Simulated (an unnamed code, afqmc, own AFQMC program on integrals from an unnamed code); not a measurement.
# AuH2O: results and run times by method

AuH2O has 4 atoms, and is taken here as neutral and with spin multiplicity 2. A run at the AFQMC/CISD/def2-TZVP level (83 basis functions) finished in afqmc, on one NVIDIA H100 GPU and 2 threads of an AMD EPYC 7R13 (Zen 3), building on an earlier run.

Neighbour distances: O–H 0.97 Å. No bond of normal length joins Au and H2O, which come within 2.58 Å. Single points, run with the unnamed code. Settings: unrestricted; core potential.

| Method | Basis | Energy (hartree) | Correlation energy (hartree) | Wall time | Hardware | Notes |
| --- | --- | --- | --- | --- | --- | --- |
| PBE | def2-TZVP (83 functions) | −212.13073 | – | 2.8 s | 1 thread, AMD EPYC 7R13 (Zen 3) |  |
| r²SCAN | def2-TZVP (83 functions) | −212.18776 | – | 3.8 s | 1 thread, AMD EPYC 7R13 (Zen 3) |  |
| B3LYP | def2-TZVP (83 functions) | −212.22715 | – | 2.0 s | 1 thread, AMD EPYC 7R13 (Zen 3) |  |
| PBE0 | def2-TZVP (83 functions) | −212.08394 | – | 2.0 s | 1 thread, AMD EPYC 7R13 (Zen 3) |  |
| ωB97M-V | def2-TZVP (83 functions) | −212.05314 | – | 7.5 s | 1 thread, AMD EPYC 7R13 (Zen 3) |  |
| B2PLYP | def2-TZVP (83 functions) | −211.88680 | – | 3.6 s | 1 thread, AMD EPYC 7R13 (Zen 3) | 5 frozen orbitals |
| CCSD(T) | def2-TZVPP (115 functions) | −211.48201 | −0.63606 | 15 s | 1 × NVIDIA H100 + 1 thread, AMD EPYC 7R13 (Zen 3) | 5 frozen orbitals |
| CCSD(T) | def2-QZVPP (205 functions) | −211.53196 | −0.68167 | 15 s | 1 × NVIDIA H100 + 1 thread, AMD EPYC 7R13 (Zen 3) | 5 frozen orbitals |

No ratio to PBE/def2-TZVP is drawn for the higher levels, because of different hardware or settings or searches for a lower state. A busy host probably lengthened the runs of CCSD(T)/def2-TZVPP and CCSD(T)/def2-QZVPP.

The geometry is the same as above. Single point, computed with afqmc (an in-house AFQMC program). Settings: def2-TZVP (83 functions); unrestricted; 19 correlated electrons; integrals made beforehand. AFQMC/CISD (phaseless, with the CISD trial state; statistical error 0.18 millihartree) result: energy −211.38864 hartree.

The AFQMC/CISD/def2-TZVP run was launched with `afqmc ham --method phaseless --trial cisd --walkers 3100 --populations 20 --least-time 60 --time-step 0.005 --steps-per-block 50 --equilibration-blocks 40 --max-blocks 4000 --target-error 0.00026 --factor-cut 1e-05 --start spin_pure --seed 1414 --release-times 0.24,0.6,1.2,1.8,2.6 --release-step 0.04 --release-every 4 --taylor-order 6`.

Each time is the wall time of a single run on a shared host, where other jobs can slow it. Other jobs may have used the GPU too. The unnamed code was a development build of December 2026, and later builds may differ in speed. Unless noted, its times include a search for a lower state from other starts. Results belong to these settings; their convergence is not shown here.
